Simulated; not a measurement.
# What PBE and B2PLYP cost for Ga4F5

Ga4F5 has 9 atoms, and is taken here with a charge of +1 and with spin multiplicity 5, which need not be its ground state. A run at the B2PLYP/def2-TZVP level (347 basis functions) took 93 s, on 4 threads of an Arm Neoverse N1, building on an earlier run. Every run below took under five minutes.

Neighbour distances: Ga–Ga 2.75 to 2.76 Å, Ga–F 1.71 to 2.09 Å. Single points, computed with an electronic-structure code. Settings: def2-TZVP (347 functions); unrestricted; no search from other starts; started from an earlier run. Each one ran with 4 threads of an Arm Neoverse N1.

| Method | Energy (hartree) | Wall time | Notes |
| --- | --- | --- | --- |
| PBE-D4 | −8197.14014 | 27 s |  |
| r²SCAN-D4 | −8198.53717 | 62 s |  |
| LC-ωPBE | −8197.46454 | 43 s |  |
| PBE0-D4 | −8197.28643 | 59 s |  |
| B2PLYP | −8197.05032 | 93 s | 41 frozen orbitals |

No ratio to PBE-D4 is drawn for the higher levels, because of a start from an earlier run.

The B2PLYP run was launched with `dft run in.yaml --threads 4 --pin off --events-out ev --progress --plain --max-ram 6963MiB`.

Each time is the wall time of a single run on a host shared with other jobs, which makes it rough. The program was a development build of December 2026, and later builds may differ in speed. The results hold for the settings shown, and need not be converged.
